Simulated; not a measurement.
# What r²SCAN and CCSD(T) cost for C5H6FNO

C5H6FNO (SMILES COc1c[nH]c(F)c1) has 14 atoms, and is taken here as neutral and with spin multiplicity 1. A run at the CCSD(T)/def2-SVP level (142 basis functions) finished in 2.2 min, on 2 threads of an Intel Xeon at 2.5 GHz (Skylake/Cascade Lake).

Neighbour distances include: C–F 1.32 Å, C–O 1.35 to 1.40 Å, C–N 1.35 to 1.39 Å, C–C 1.37 to 1.43 Å. Single points, computed with an electronic-structure code. Each run used 2 threads of an Intel Xeon at 2.5 GHz (Skylake/Cascade Lake).

| Method | Basis | Energy (hartree) | Correlation energy (hartree) | Wall time | Notes |
| --- | --- | --- | --- | --- | --- |
| MP2 | def2-TZVPP (332 functions) | −423.18807 | −1.48422 | 54 s | 8 frozen orbitals |
| CCSD(T) | def2-SVP (142 functions) | −422.48582 | −1.27166 | 2.2 min | 8 frozen orbitals |

No cost ratio is given, since the runs differ in settings.

Another geometry was used too. Neighbour distances include: C–F 1.34 Å, C–O 1.36 to 1.41 Å, C–N 1.35 to 1.37 Å, C–C 1.37 to 1.42 Å. Single point, run with an electronic-structure code. Settings: def2-SVP (142 functions); no search from other starts. r²SCAN-D4 took 7.5 s on 2 threads of an Intel Xeon at 2.5 GHz (Skylake/Cascade Lake). Result: energy −423.38274 hartree, HOMO–LUMO gap 5.18 eV.

The CCSD(T)/def2-SVP run was launched with `dft run input.yaml --threads 2 --pin off --max-ram 5220MiB --events-out events.jsonl --progress --plain --runs-dir runs`.

Each time is the wall time of a single run on a shared host, where other jobs can slow it. The program was a development build of December 2026, and later builds may differ in speed. Unless noted, its times include a search for a lower state from other starts. The results hold for the settings shown, and need not be converged.
